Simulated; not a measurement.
# Timings for C2H10Al2S2: CAM-B3LYP and PBE-QIDH

C2H10Al2S2 has 16 atoms, and is taken here with a charge of +1 and with spin multiplicity 2. A run at the PBE-QIDH/ANO-RCC-VTZP level (336 basis functions) finished in 4.7 min, on 4 threads of an Arm Neoverse V2. Every run below took under five minutes.

Neighbour distances include: Al–S 2.25 to 2.54 Å, Al–C 1.95 to 2.07 Å, S–H 1.30 to 1.35 Å, Al–H 1.60 to 1.80 Å. The geometry need not be a minimum. Single point, computed with an electronic-structure code. Settings: aug-cc-pVTZ (522 functions); unrestricted. CAM-B3LYP took 4.5 min on 4 threads of an Arm Neoverse V2. Result: energy −1363.25911 hartree.

Another geometry was used too. Neighbour distances include: Al–S 2.37 to 2.43 Å, Al–C 1.91 to 1.99 Å, S–H 1.30 to 1.40 Å, Al–H 1.49 to 1.59 Å. The geometry need not be a minimum. Single point, run with an electronic-structure code. Settings: ANO-RCC-VTZP (336 functions); unrestricted. PBE-QIDH (22 frozen orbitals) took 4.7 min on 4 threads of an Arm Neoverse V2. Result: energy −1365.45118 hartree.

The PBE-QIDH/ANO-RCC-VTZP run was launched with `dft run in.yaml --threads 4 --pin off --events-out ev --progress --plain --max-ram 11315MiB`.

Each time is the wall time of a single run on a shared host, where other jobs can slow it. The times of the program are those of a development build of December 2026. Unless noted, its times include a search for a lower state from other starts. Results belong to these settings; their convergence is not shown here.
